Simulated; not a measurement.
# What PBEsol and HSE06 cost for Ta23NO60

The system is a supercell of composition Ta23NO60 with a charge of −1 per cell. A run at the HSE06 level (84 atoms, 1×1×1 k mesh) needed 5.4 min, on 8 threads of an Intel Xeon 6975P-C (Granite Rapids), building on an earlier run. Every run below took under ten minutes.

Cell: 84 atoms, edges of 13.272, 13.272 and 10.709 Å, angles of 90°, 90° and 50.9°, 17.42 Å³ per atom. Single points with forces, run with an electronic-structure code. Settings: a 1×1×1 k mesh; spin-polarised; total moment held. Each run used 8 threads of an Intel Xeon 6975P-C (Granite Rapids).
- PBEsol (plane waves to 420 eV with PAW (an earlier set); started from an earlier run): 6.9 s; gap 0.93 eV, largest force 0.026 eV/Å, net moment 1.00 μB
- r²SCAN (plane waves to 500 eV with PAW (an earlier set)): 33 s; gap 1.63 eV, largest force 0.351 eV/Å, net moment 1.00 μB
- HSE06 (plane waves to 420 eV with PAW (an earlier set); started from an earlier run; also populations, field gradients and analysis of states): 5.4 min; gap 2.76 eV, largest force 0.723 eV/Å, net moment 1.00 μB

No ratio to PBEsol is drawn for r²SCAN or HSE06, since the runs differ in settings. From PBEsol to HSE06 the gap goes from 0.93 to 2.76 eV.

The HSE06 run was launched with `dft run input.yaml --threads 8 --pin off --max-ram 19783MiB --backend cpu --events-out ev --progress --plain --runs-dir out`.

Each time is the wall time of a single run on a shared host, where other jobs can slow it. The program was a development build of December 2026, and later builds may differ in speed. With spin, its times can include a search for a lower state. Gaps lie between the cell's highest filled and lowest empty level on the k mesh. Results belong to these settings; their convergence is not shown here.
